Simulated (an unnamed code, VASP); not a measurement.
# What PBE and r²SCAN cost for Li6ZnO4

The system is a periodic cell of composition Li6ZnO4. A run at the r²SCAN level (22 atoms, 3×3×5 k mesh) needed 17 min in VASP, with 1 MPI rank on an AMD EPYC 7R13 (Zen 3).

Starting cell: 22 atoms, space group P4_2/nmc, edges of 6.479, 6.479 and 4.607 Å, angles of 90°, 8.79 Å³ per atom. Relaxation of the atoms, computed with the unnamed code. Further output: populations and field gradients. Settings: plane waves to 420 eV with PAW; a 3×3×5 k mesh; no spin polarisation. PBE result: gap 3.81 eV.

Cell: 22 atoms, space group P4_2/nmc, edges of 6.479, 6.479 and 4.607 Å, angles of 90°, 8.79 Å³ per atom. Single point with forces, stress and field gradients, run with VASP 6.6.1. Settings: plane waves to 720 eV with PAW (Li_sv, O, Zn); a 3×3×5 k mesh; no spin polarisation. r²SCAN took 17 min with 1 MPI rank on an AMD EPYC 7R13 (Zen 3). Result: gap 4.44 eV, pressure 0.1 GPa, largest force 0.136 eV/Å.

The time of r²SCAN includes a first step with PBE, which took 3.4 min.

Each step of the r²SCAN run was launched with `mpirun -np 1 vasp_std > vasp.out`.

Times are wall-clock times, each measured once on a host shared with other jobs, which makes it rough. Gaps are read on the k mesh, which can miss the band edges. The results hold for the settings shown, and need not be converged.
